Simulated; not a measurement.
# C3H4BF: results and run times by method

C3H4BF (SMILES BCC#CF) has 9 atoms, and is taken here as neutral and with spin multiplicity 1. A run at the CCSD(T)/def2-TZVPP level (211 basis functions) finished in 98 s, on 2 threads of an Arm Neoverse V2. Every run below took under five minutes.

Neighbour distances include: C–F 1.28 Å, C–C 1.19 to 1.45 Å, B–C 1.56 Å, C–H 1.10 Å. Single points, run with an electronic-structure code. Each one ran with 2 threads of an Arm Neoverse V2.

| Method | Basis | Energy (hartree) | Correlation energy (hartree) | HOMO–LUMO gap (eV) | Dipole (D) | Wall time | Notes |
| --- | --- | --- | --- | --- | --- | --- | --- |
| BLYP-D4 | def2-TZVPP (211 functions) | −241.33056 | – | 3.54 | – | 2.1 s |  |
| revPBE-D4 | def2-TZVPP (211 functions) | −241.33015 | – | 3.59 | – | 2.0 s |  |
| B97M-V | def2-TZVPP (211 functions) | −241.36223 | – | 4.12 | – | 10 s |  |
| r²SCAN-D4 | def2-TZVPP (211 functions) | −241.25218 | – | 4.19 | 1.19 | 4.7 s | also forces |
| BHLYP-D4 | def2-TZVPP (211 functions) | −241.27179 | – | 8.07 | – | 3.0 s |  |
| HSE06-D4 | def2-TZVPP (211 functions) | −241.09930 | – | 5.08 | – | 3.1 s |  |
| PBE0-D4 | def2-TZVPP (211 functions) | −241.11232 | – | 5.87 | – | 2.8 s |  |
| B2PLYP | def2-TZVPP (211 functions) | −241.20294 | – | – | – | 5.5 s | 5 frozen orbitals |
| MP2 | def2-QZVPP (405 functions) | −240.91283 | −0.86953 | – | – | 20 s | 5 frozen orbitals |
| RPA@PBE | def2-TZVPP (211 functions) | −241.28662 | −1.30351 | – | – | 5.5 s | 5 frozen orbitals |
| CCSD(T) | def2-TZVPP (211 functions) | −240.90571 | −0.87284 | – | – | 98 s | 5 frozen orbitals |

At the same numerical settings on the same kind of machine, B2PLYP/def2-TZVPP took about 2.6 times as long as BLYP-D4/def2-TZVPP, RPA@PBE/def2-TZVPP about 2.6 times and CCSD(T)/def2-TZVPP about 46 times. No ratio to BLYP-D4/def2-TZVPP is drawn for r²SCAN-D4/def2-TZVPP or MP2/def2-QZVPP, since the runs differ in settings.

The CCSD(T)/def2-TZVPP run was launched with `dft run in.yaml --threads 2 --pin off --events-out ev --progress --plain --max-ram 4352MiB`.

Each time is the wall time of a single run on a host shared with other jobs, which makes it rough. The program was a development build of December 2026, and later builds may differ in speed. Unless noted, its times include a search for a lower state from other starts. The results hold for the settings shown, and need not be converged.
